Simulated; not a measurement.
# What PBE and HSE06 cost for RbNaS

The system is a crystal of composition RbNaS. A run at the HSE06 level (6 atoms, 4×4×2 k mesh) needed 23 s, on one NVIDIA H100 GPU and 2 threads of an AMD EPYC 7R13 (Zen 3).

Cell: 6 atoms, space group P4/nmm, edges of 4.692, 4.692 and 7.573 Å, angles of 90°, 27.79 Å³ per atom. Single points, computed with an electronic-structure code. Settings: no spin polarisation.

| Method | Basis | k mesh | Gap (eV) | Pressure (GPa) | Largest force (eV/Å) | Wall time | Hardware | Notes |
| --- | --- | --- | --- | --- | --- | --- | --- | --- |
| PBE | PAW, 420 eV | 4×4×4 | 2.40 | – | – | 32 s | 2 threads, AMD EPYC 7R13 (Zen 3) | also optical spectra |
| r²SCAN | PAW, 500 eV | 4×4×4 | 2.96 | – | – | 53 s | 2 threads, AMD EPYC 7R13 (Zen 3) | also optical spectra |
| HSE06 | PAW, 420 eV | 4×4×2 | 3.38 | 0.2 | 0.033 | 23 s | 1 × NVIDIA H100 + 2 threads, AMD EPYC 7R13 (Zen 3) | also forces, stress and bands on a path |

No ratio to PBE is drawn for r²SCAN or HSE06, since the runs differ in hardware or settings.

Starting cell: 6 atoms, space group P4/nmm, edges of 4.690, 4.690 and 7.576 Å, angles of 90°, 27.77 Å³ per atom. Relaxations of cell and atoms, computed with an electronic-structure code. Settings: a 6×6×4 k mesh; no spin polarisation.

| Method | Basis | Relaxed volume (Å³/atom) | Gap (eV) | Wall time | Hardware | Notes |
| --- | --- | --- | --- | --- | --- | --- |
| PBE | PAW, 420 eV | 28.59 | 2.30 | 93 s | 1 thread, Arm Neoverse N1 | also fields on a grid |
| r²SCAN | PAW, 500 eV | 27.79 | 2.97 | 49 s | 1 thread, Intel Xeon Platinum 8375C (Ice Lake) |  |

No cost ratio is given, since the runs differ in hardware and settings.

The r²SCAN (relaxation) run was launched with `dft run input.yaml --threads 1 --pin off --max-ram 2560MiB --backend cpu --events-out ev --progress --plain --runs-dir out`.

Each time is the wall time of a single run on a shared host, where other jobs can slow it. Other jobs may have used the GPU too. The times of the program are those of a development build of December 2026. Gaps are read on the k mesh, which can miss the band edges. Results belong to these settings; their convergence is not shown here.
